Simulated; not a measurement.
What PBEsol and HSE06 cost for Ta8HO19

The system is a supercell of composition Ta8HO19 with a charge of +1 per cell. A run at the HSE06 level (28 atoms, 1×1×1 shifted k mesh) took 19 s, on 8 threads of an Intel Xeon Platinum 8488C (Sapphire Rapids), building on an earlier run. Every run below took under a minute.

Cell: 28 atoms, edges of 12.505, 6.727 and 13.272 Å, angles of 68.6°, 30.1° and 81.3°, 17.42 Å³ per atom. Single points with forces, run with an electronic-structure code. Settings: a 1×1×1 shifted k mesh; no spin polarisation. Each one ran with 8 threads of an Intel Xeon Platinum 8488C (Sapphire Rapids).

Method  Basis                         Gap (eV)  Largest force (eV/Å)  Wall time  Notes
PBEsol  PAW (an earlier set), 550 eV  3.36      0.028                 2.6 s
r²SCAN  PAW (an earlier set), 500 eV  3.84      0.124                 3.6 s
HSE06   PAW (an earlier set), 420 eV  4.87      0.294                 19 s       started from an earlier run; also populations and analysis of states

No ratio to PBEsol is drawn for r²SCAN or HSE06, since the runs differ in settings.

The HSE06 run was launched with:
    dft run input.yaml --threads 8 --pin off --max-ram 18841MiB --backend cpu --events-out ev --progress --plain --runs-dir out

Times are wall-clock times, each measured once on a host shared with other jobs, which makes it rough. The times of the program are those of a development build of December 2026. Gaps lie between the cell's highest filled and lowest empty level on the k mesh. The 1×1×1 mesh is coarse, and a denser one would cost more. Results belong to these settings; their convergence is not shown here.
